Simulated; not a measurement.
# How long does r²SCAN take for C6H5FN2?

C6H5FN2 (SMILES C#Cc1[nH]cnc1CF) has 14 atoms, and is taken here as neutral and with spin multiplicity 1. A run at the r²SCAN-D4/def2-SVP level (151 basis functions) finished in 2.2 s, on 4 threads of an Arm Neoverse V1.

Neighbour distances include: C–F 1.38 Å, C–N 1.30 to 1.37 Å, C–C 1.20 to 1.49 Å, N–H 1.01 Å. Single points, computed with an electronic-structure code. Hardware for each run: 4 threads of an Arm Neoverse V1.
- r²SCAN-D4 (def2-SVP, 151 functions; no search from other starts): 2.2 s; energy −440.35216 hartree
- HF (STO-3G, 50 functions): 0.22 s; energy −432.74317 hartree

No ratio is drawn from the two times, since the runs differ in settings.

The r²SCAN-D4/def2-SVP run was launched with `dft run input.yaml --threads 4 --pin off --max-ram 7830MiB --events-out events.jsonl --progress --plain --runs-dir runs`.

Times are wall-clock times, each measured once on a shared host, where other jobs can slow it. The program was a development build of December 2026, and later builds may differ in speed. Unless noted, its times include a search for a lower state from other starts. The results hold for the settings shown, and need not be converged.
